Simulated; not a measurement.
# CH2AlSiSn: results and run times by method

CH2AlSiSn (SMILES [AlH2-]1[C]2=[Sn]=[Si]12) has 6 atoms, and is taken here with a charge of −1 and with spin multiplicity 1. A run at the r²SCAN-D4/def2-SVPD level (116 basis functions) finished in 2.9 s, on 2 threads of an Arm Neoverse V2. Every run below took under ten seconds.

Neighbour distances include: Sn–Si 2.51 Å, Sn–C 2.08 Å, Al–Si 2.44 Å, Si–C 1.96 Å. Single points, computed with an electronic-structure code. Each run used 2 threads of an Arm Neoverse V2.
- r²SCAN-D4 (def2-SVPD, 116 functions; no search from other starts; core potential): 2.9 s; energy −785.33591 hartree, HOMO–LUMO gap 2.20 eV
- HF (STO-3G, 52 functions): 0.52 s; energy −6526.17698 hartree

No ratio is drawn from the two times, since the runs differ in settings.

The r²SCAN-D4/def2-SVPD run was launched with `dft run input.yaml --threads 2 --pin off --max-ram 4350MiB --events-out events.jsonl --progress --plain --runs-dir runs`.

Times are wall-clock times, each measured once on a shared host, where other jobs can slow it. The times of the program are those of a development build of December 2026. Unless noted, its times include a search for a lower state from other starts. The results hold for the settings shown, and need not be converged.
